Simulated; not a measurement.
# C5H5FOSe: results and run times by method

C5H5FOSe (SMILES O=C1CC[Se]C=C1F) has 13 atoms, and is taken here as neutral and with spin multiplicity 1. A run at the CCSD(T)/def2-SVP level (155 basis functions) took 64 s, on 4 threads of an Arm Neoverse V1. Every run below took under five minutes.

Neighbour distances include: C–Se 1.88 to 1.97 Å, C–F 1.35 Å, C–O 1.23 Å, C–C 1.36 to 1.53 Å. Single points, run with an electronic-structure code. Each one ran with 4 threads of an Arm Neoverse V1.

| Method | Basis | Energy (hartree) | Correlation energy (hartree) | Wall time | Notes |
| --- | --- | --- | --- | --- | --- |
| MP2 | def2-TZVPP (335 functions) | −2768.05084 | −1.54825 | 14 s | 16 frozen orbitals |
| CCSD(T) | def2-SVP (155 functions) | −2767.11630 | −1.34346 | 64 s | 16 frozen orbitals |

No cost ratio is given, since the runs differ in settings.

Another geometry was used too. Neighbour distances include: C–Se 1.86 to 1.97 Å, C–F 1.35 Å, C–O 1.21 Å, C–C 1.34 to 1.52 Å. Single point, computed with an electronic-structure code. Settings: def2-SVP (155 functions); no search from other starts. r²SCAN-D4 took 2.7 s on 4 threads of an Arm Neoverse V1. Result: energy −2769.37045 hartree.

The CCSD(T)/def2-SVP run was launched with `dft run input.yaml --threads 4 --pin off --max-ram 7830MiB --events-out events.jsonl --progress --plain --runs-dir runs`.

Each time is the wall time of a single run on a host shared with other jobs, which makes it rough. The program was a development build of December 2026, and later builds may differ in speed. Unless noted, its times include a search for a lower state from other starts. The results hold for the settings shown, and need not be converged.
